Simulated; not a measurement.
# What PBEsol and r²SCAN cost for TiV3Al8

The system is a crystal of composition TiV3Al8. A relaxation of cell and atoms at the r²SCAN level (12 atoms, 8×8×6 k mesh) needed 8.6 min, on 2 threads of a virtual AMD Turin (Zen 5). Every run below took under ten minutes.

Starting cell: 12 atoms, space group Cm, edges of 5.458, 5.458 and 6.244 Å, angles of 102.7°, 102.7° and 89.9°, 14.74 Å³ per atom. Relaxation of cell and atoms, run with an electronic-structure code. Further output: populations. Settings: plane waves to 500 eV with PAW; an 8×8×6 k mesh; spin-polarised. r²SCAN took 8.6 min on 2 threads of a virtual AMD Turin (Zen 5). Result: relaxed volume 14.74 Å³/atom, no gap, net moment 1.46 μB.

Starting cell: 12 atoms, space group Cm, edges of 5.436, 5.436 and 6.237 Å, angles of 102.6°, 102.6° and 89.9°, 14.61 Å³ per atom. Relaxation of cell and atoms, computed with an electronic-structure code. Further output: populations. Settings: plane waves to 420 eV with PAW; an 8×8×6 k mesh; spin-polarised. PBEsol took 9.7 min on 2 threads of a virtual AMD Turin (Zen 5). Result: relaxed volume 14.60 Å³/atom, no gap.

The r²SCAN run was launched with `dft run input.yaml --threads 2 --pin off --max-ram 5120MiB --backend cpu --events-out ev --progress --plain --runs-dir out`.

Times are wall-clock times, each measured once on a shared host, where other jobs can slow it. The program was a development build of December 2026, and later builds may differ in speed. With spin, its times can include a search for a lower state. Some runs may not have reached the lowest state. Results belong to these settings; their convergence is not shown here.
